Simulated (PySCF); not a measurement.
# The cost of calculations on C5H12NP

C5H12NP (SMILES CC1C[P+](C)([NH])C1) has 19 atoms, and is taken here with a charge of +1 and with spin multiplicity 2. A run at the PBE0-D3(BJ)/ma-def2-SVP level (190 basis functions) needed 54 s in PySCF, on 1 thread of an Arm Neoverse N1. Every run below took under five minutes.

Neighbour distances include: P–N 1.68 Å, C–P 1.80 to 1.84 Å, C–C 1.52 to 1.57 Å, N–H 1.03 Å. Single points, run with PySCF 2.14.0 (with in-house routines). Settings: ma-def2-SVP (190 functions); unrestricted; density fitting. Hardware for each run: 1 thread of an Arm Neoverse N1.

| Method | Energy (hartree) | Wall time |
| --- | --- | --- |
| CAM-B3LYP-D3(BJ) | −593.13459 | 62 s |
| PBE0-D3(BJ) | −592.85637 | 54 s |

Each time is the wall time of a single run on a shared host, where other jobs can slow it. The results hold for the settings shown, and need not be converged.
